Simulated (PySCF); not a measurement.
# C7H12O at 4 levels of theory: results, times and hardware

C7H12O (SMILES CC1CCCC(=O)C1) has 20 atoms, and is taken here as neutral and with spin multiplicity 1. A run at the CAM-B3LYP-D3(BJ)/ma-def2-SVP level (204 basis functions) finished in 18 s in PySCF, on 1 thread of an Intel Xeon Platinum 8488C (Sapphire Rapids). Every run below took under a minute.

Neighbour distances: C–O 1.21 Å, C–C 1.51 to 1.53 Å, C–H 1.10 to 1.11 Å. Single points, run with PySCF 2.14.0 (with in-house routines). Settings: density fitting. Hardware for each run: 1 thread of an Intel Xeon Platinum 8488C (Sapphire Rapids).

| Method | Basis | Energy (hartree) | HOMO–LUMO gap (eV) | Dipole (D) | Wall time |
| --- | --- | --- | --- | --- | --- |
| BLYP-D3(BJ) | 6-31G* (136 functions) | −349.05050 | 3.87 | 2.89 | 17 s |
| r²SCAN-D3(BJ) | ma-def2-SVP (204 functions) | −348.75715 | 4.35 | 3.46 | 44 s |
| CAM-B3LYP-D3(BJ) | ma-def2-SVP (204 functions) | −348.78786 | 8.95 | 3.54 | 18 s |
| ωB97X-D3(BJ) | ma-def2-SVP (204 functions) | −349.14132 | 10.91 | 3.50 | 16 s |

No ratio to BLYP-D3(BJ)/6-31G* is drawn for r²SCAN-D3(BJ)/ma-def2-SVP, CAM-B3LYP-D3(BJ)/ma-def2-SVP or ωB97X-D3(BJ)/ma-def2-SVP, since the runs differ in settings.

Each time is the wall time of a single run on a host shared with other jobs, which makes it rough. Results belong to these settings; their convergence is not shown here.
